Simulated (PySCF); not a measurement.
# C7H15BO: results and run times by method

C7H15BO (SMILES COCC1CBCCC1) has 24 atoms, and is taken here as neutral and with spin multiplicity 1. An NMR calculation at the PBE0/pcSseg-1 level (228 basis functions) took 54 s in PySCF, on 1 thread of an Arm Neoverse V1. Every run below took under a minute.

Neighbour distances include: C–O 1.39 to 1.40 Å, C–C 1.52 to 1.53 Å, B–C 1.56 to 1.57 Å, C–H 1.10 to 1.12 Å. NMR calculations, computed with PySCF 2.14.0 (with in-house routines). Settings: pcSseg-1 (228 functions); density fitting. Hardware for each run: 1 thread of an Arm Neoverse V1.
- PBE0 (also field gradients): 54 s; mean C shielding 143.2 ppm, mean H shielding 28.88 ppm, HOMO–LUMO gap 6.47 eV
- mPW1PW91: 48 s; mean C shielding 142.5 ppm, mean H shielding 28.95 ppm, HOMO–LUMO gap 6.52 eV

No cost ratio is given, since the runs differ in settings.

Each time is the wall time of a single run on a shared host, where other jobs can slow it. The results hold for the settings shown, and need not be converged.
